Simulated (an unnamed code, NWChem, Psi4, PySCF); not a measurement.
# The cost of calculations on C2H2O

C2H2O has 5 atoms, and is taken here with a charge of +1 and with spin multiplicity 2. A run at the CCSD(T)/pcseg-2 level (118 basis functions) finished in 30 s in the unnamed code, on 1 thread of an Arm Neoverse V2.

Neighbour distances: C–O 1.16 Å, C–C 1.31 Å, C–H 1.08 Å. Single points, computed with the unnamed code. Settings: unrestricted.

| Method | Basis | Energy (hartree) | Correlation energy (hartree) | Wall time | Hardware | Notes |
| --- | --- | --- | --- | --- | --- | --- |
| PBE | aug-cc-pVDZ (87 functions) | −152.08966 | – | 5.1 s | 1 thread, Arm Neoverse V2 |  |
| SVWN5 | aug-cc-pVDZ (87 functions) | −150.99712 | – | 3.3 s | 1 thread, Arm Neoverse V2 |  |
| r²SCAN | aug-cc-pVDZ (87 functions) | −152.18485 | – | 11 s | 1 thread, Arm Neoverse V2 |  |
| HF | aug-cc-pVDZ (87 functions) | −151.43385 | – | 2.5 s | 1 thread, Arm Neoverse V2 |  |
| B3LYP | aug-cc-pVDZ (87 functions) | −152.26344 | – | 5.7 s | 1 thread, Arm Neoverse V2 |  |
| PBE0 | aug-cc-pVDZ (87 functions) | −152.08965 | – | 7.5 s | 1 thread, Arm Neoverse V2 |  |
| ωB97M-V | aug-cc-pVDZ (87 functions) | −152.20917 | – | 45 s | 1 thread, Arm Neoverse V2 |  |
| B2PLYP | aug-cc-pVDZ (87 functions) | −152.12644 | – | 7.8 s | 1 thread, Arm Neoverse V2 | 3 frozen orbitals |
| MP2 | aug-cc-pVDZ (87 functions) | −151.84485 | −0.41099 | 2.6 s | 1 thread, Arm Neoverse V2 | 3 frozen orbitals |
| RPA@PBE | aug-cc-pVDZ (87 functions) | −152.06201 | −0.66152 | 7.2 s | 1 thread, Arm Neoverse V2 | 3 frozen orbitals |
| CCSD(T) | aug-cc-pVDZ (87 functions) | −151.88544 | −0.45159 | 34 s | 1 thread, Arm Neoverse V2 | 3 frozen orbitals |
| CCSD(T) | pcseg-2 (118 functions) | −151.99100 | −0.52391 | 30 s | 1 thread, Arm Neoverse V2 | 3 frozen orbitals |
| CCSDT | STO-3G (17 functions) | −149.69829 | −0.20196 | 1.2 s | 1 thread, Arm Neoverse V1 | 3 frozen orbitals |
| CCSDT(Q) | STO-3G (17 functions) | −149.69892 | −0.20258 | 1.6 s | 1 thread, Arm Neoverse V1 | 3 frozen orbitals |
| CCSDTQ | STO-3G (17 functions) | −149.69872 | −0.20239 | 71 s | 1 thread, Arm Neoverse V1 | 3 frozen orbitals |
| full CI | STO-3G (17 functions) | −149.69888 | – | 3.0 min | 1 thread, Arm Neoverse V1 | 3 frozen orbitals |

No ratio to PBE/aug-cc-pVDZ is drawn for the higher levels, because of different hardware or settings or searches for a lower state. ⟨S²⟩ of the unrestricted determinant reaches 0.94, against 0.75 for a pure spin state. MP2/aug-cc-pVDZ gives 91 % of the correlation energy of CCSD(T)/aug-cc-pVDZ.

The geometry is the same as above. Single points, computed with Psi4 1.11. Settings: aug-cc-pVDZ (87 functions); unrestricted.

| Method | Energy (hartree) | Correlation energy (hartree) | Notes |
| --- | --- | --- | --- |
| PBE | −152.08966 | – | also forces |
| r²SCAN | −152.18485 | – | also forces |
| HF | −151.43385 | – | also forces |
| B3LYP | −152.26344 | – | also forces |
| DSD-PBEP86 | −151.96948 | – | 3 frozen orbitals; density fitting for correlation |
| MP2 | −151.84485 | −0.41099 | 3 frozen orbitals |
| MP3 | −151.85496 | −0.42111 | 3 frozen orbitals |
| CCSD | −151.86836 | −0.43450 | 3 frozen orbitals |

MP2 gives 95 % of the correlation energy of CCSD.

The geometry is the same as above. Single points, computed with PySCF 2.14.0. Settings: aug-cc-pVDZ (87 functions); unrestricted.

| Method | Energy (hartree) | Correlation energy (hartree) | Notes |
| --- | --- | --- | --- |
| PBE | −152.08966 | – |  |
| r²SCAN | −152.18484 | – |  |
| PBE0 | −152.08965 | – |  |
| B2PLYP | −152.12644 | – | 3 frozen orbitals |
| CCSD(T) | −151.88544 | −0.45159 | 3 frozen orbitals |

The geometry is the same as above. Single points, computed with NWChem 7.3.0. Settings: aug-cc-pVDZ (87 functions); unrestricted.

| Method | Energy (hartree) | Correlation energy (hartree) | Notes |
| --- | --- | --- | --- |
| PBE | −152.08966 | – |  |
| M06-L | −152.25076 | – |  |
| HF | −151.43385 | – |  |
| PBE0 | −152.08965 | – |  |
| B2PLYP | −152.12644 | – | 3 frozen orbitals |
| MP2 | −151.84485 | −0.41099 | 3 frozen orbitals |

The CCSD(T)/pcseg-2 run was launched with `dft run job.yaml --threads 1 --pin off --max-ram 3480MiB --events-out events.jsonl --progress --plain --runs-dir runs`.

Each time is the wall time of a single run on a host shared with other jobs, which makes it rough. The unnamed code was a development build of December 2026, and later builds may differ in speed. Unless noted, its times include a search for a lower state from other starts. Results belong to these settings; their convergence is not shown here.
